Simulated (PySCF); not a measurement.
# How long does PBE0 take for C5H10FOP?

C5H10FOP (SMILES COCCP=C(C)F) has 18 atoms, and is taken here as neutral and with spin multiplicity 1. An NMR calculation at the PBE0/pcSseg-1 level (193 basis functions) finished in 26 s in PySCF, on 1 thread of an Arm Neoverse V2.

Neighbour distances include: C–P 1.68 to 1.87 Å, C–F 1.36 Å, C–O 1.41 Å, C–C 1.49 to 1.53 Å. NMR calculations, run with PySCF 2.14.0 (with in-house routines). Settings: density fitting. Each run used 1 thread of an Arm Neoverse V2.

| Method | Basis | Mean C shielding (ppm) | Mean H shielding (ppm) | HOMO–LUMO gap (eV) | Wall time | Notes |
| --- | --- | --- | --- | --- | --- | --- |
| PBE | IGLO-II (249 functions) | 101.3 | 28.94 | 3.59 | 30 s |  |
| PBE0 | pcSseg-1 (193 functions) | 103.8 | 28.72 | 5.51 | 26 s | also field gradients |

No cost ratio is given, since the runs differ in settings.

Each time is the wall time of a single run on a host shared with other jobs, which makes it rough. Results belong to these settings; their convergence is not shown here.
